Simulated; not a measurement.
# How long does HSE06 take for Ga20As20HF?

The system is a slab of composition Ga20As20HF. A run at the HSE06-D3(BJ) level (42 atoms, 3×2×1 k mesh) finished in 73 s, on one NVIDIA H100 GPU and 4 threads of an AMD EPYC 7R13 (Zen 3). Every run below took under five minutes.

Cell: 42 atoms, edges of 7.995, 11.306 and 23.495 Å, angles of 90°. Single points, run with an electronic-structure code. Settings: a 3×2×1 k mesh; no spin polarisation. Each one ran with one NVIDIA H100 GPU and 4 threads of an AMD EPYC 7R13 (Zen 3).

| Method | Basis | Gap (eV) | Largest force (eV/Å) | Wall time | Notes |
| --- | --- | --- | --- | --- | --- |
| PBE-D4 | PAW, 420 eV | 0.29 | 1.402 | 6.7 s | also forces |
| r²SCAN | PAW, 500 eV | 0.52 | 1.591 | 9.0 s | also forces |
| HSE06-D3(BJ) | PAW, 420 eV | 0.90 | – | 73 s |  |

No ratio to PBE-D4 is drawn for r²SCAN or HSE06-D3(BJ), since the runs differ in settings. From PBE-D4 to HSE06-D3(BJ) the gap goes from 0.29 to 0.90 eV. The forces show that the atoms are well away from equilibrium.

Each time is the wall time of a single run on a shared host, where other jobs can slow it. Other jobs may have used the GPU too. The program was a development build of December 2026, and later builds may differ in speed. Gaps lie between the cell's highest filled and lowest empty level on the k mesh. Results belong to these settings; their convergence is not shown here.
